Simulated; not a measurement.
The cost of calculations on BaSnGe

The system is a crystal of composition BaSnGe. A run at the r²SCAN level (3 atoms, 12×12×10 k mesh) finished in 3.2 min, on 1 thread of an Arm Neoverse V1. Every run below took under five minutes.

Cell: 3 atoms, space group P-6m2, edges of 4.824, 4.824 and 4.906 Å, angles of 90°, 90° and 120°, 32.96 Å³ per atom. Single points with forces and stress, run with an electronic-structure code. Settings: no spin polarisation.

Method  Basis        k mesh    Gap (eV)  Pressure (GPa)  Wall time  Hardware                   Notes
PBE     PAW, 420 eV  6×6×4     none      0.0             5.9 s      1 thread, Arm Neoverse V1
PBEsol  PAW, 420 eV  12×12×10  none      −2.0            95 s       1 thread, Arm Neoverse V2  also bands on a path, DOS, Bader charges, populations and fields on a grid
r²SCAN  PAW, 500 eV  12×12×10  none      −0.8            3.2 min    1 thread, Arm Neoverse V1  also bands on a path, DOS, Bader charges, populations and fields on a grid

No ratio to PBE is drawn for r²SCAN, since the runs differ in settings.

The r²SCAN run was launched with:
    dft run input.yaml --threads 1 --pin off --max-ram 3072MiB --backend cpu --events-out ev --progress --plain --runs-dir out

Each time is the wall time of a single run on a host shared with other jobs, which makes it rough. The program was a development build of December 2026, and later builds may differ in speed. Results belong to these settings; their convergence is not shown here.
